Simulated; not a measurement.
# W32S63Br at 3 levels of theory: results, times and hardware

The system is a supercell of composition W32S63Br with a charge of +1 per cell. A run at the HSE06 level (96 atoms, 1×1×1 shifted k mesh) needed 31 s, on one NVIDIA H100 GPU and 4 threads of an AMD EPYC 7R13 (Zen 3), building on an earlier run.

Cell: 96 atoms, edges of 12.508, 12.508 and 12.165 Å, angles of 90°, 90° and 120°, 17.17 Å³ per atom. Single points with forces, run with an electronic-structure code. Settings: no spin polarisation. Each run used one NVIDIA H100 GPU and 4 threads of an AMD EPYC 7R13 (Zen 3).

| Method | Basis | k mesh | Gap (eV) | Largest force (eV/Å) | Wall time | Notes |
| --- | --- | --- | --- | --- | --- | --- |
| PBE | PAW (an earlier set), 420 eV | 2×2×2 shifted | 1.12 | 0.044 | 14 s | started from an earlier run; also populations and analysis of states |
| r²SCAN | PAW (an earlier set), 500 eV | 1×1×1 shifted | 1.47 | 0.293 | 5.7 s |  |
| HSE06 | PAW (an earlier set), 420 eV | 1×1×1 shifted | 1.92 | 0.518 | 31 s | started from an earlier run; also populations and analysis of states |

No ratio to PBE is drawn for r²SCAN or HSE06, since the runs differ in settings.

Times are wall-clock times, each measured once on a host shared with other jobs, which makes it rough. Other jobs may have used the GPU too. The program was a development build of December 2026, and later builds may differ in speed. Gaps lie between the cell's highest filled and lowest empty level on the k mesh. Results belong to these settings; their convergence is not shown here.
